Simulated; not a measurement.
# How long does r²SCAN take for AgInTe2?

The system is a crystal of composition AgInTe2. A run at the r²SCAN level (8 atoms, 6×6×6 k mesh) took 29 s, on 2 threads of an AMD EPYC 7R13 (Zen 3).

Cell: 8 atoms, space group I4_1/amd, edges of 7.413 Å, angles of 132.3°, 132.3° and 69.8°, 27.34 Å³ per atom. Single points with forces, stress and bands on a path, computed with an electronic-structure code. Settings: a 6×6×6 k mesh; no spin polarisation. Each run used 2 threads of an AMD EPYC 7R13 (Zen 3).
- PBE (plane waves to 420 eV with PAW): 21 s; no gap, pressure 1.1 GPa, largest force 0.138 eV/Å
- r²SCAN (plane waves to 500 eV with PAW; also fields on a grid): 29 s; no gap, pressure 0.0 GPa, largest force 0.001 eV/Å

No ratio is drawn from the two times, since the runs differ in settings.

Starting cell: 8 atoms, space group I4_1/amd, edges of 7.433 Å, angles of 132°, 132° and 70.2°, 27.80 Å³ per atom. Relaxation of cell and atoms, run with an electronic-structure code. Settings: plane waves to 500 eV with PAW; a 6×6×6 k mesh; no spin polarisation. r²SCAN took 1.8 min on 2 threads of an AMD EPYC 7R13 (Zen 3). Result: relaxed volume 27.34 Å³/atom, no gap.

The r²SCAN (single point) run was launched with `dft run input.yaml --threads 2 --pin off --max-ram 20275MiB --backend cpu --events-out ev --progress --plain --runs-dir out`.

Each time is the wall time of a single run on a host shared with other jobs, which makes it rough. The program was a development build of December 2026, and later builds may differ in speed. Results belong to these settings; their convergence is not shown here.
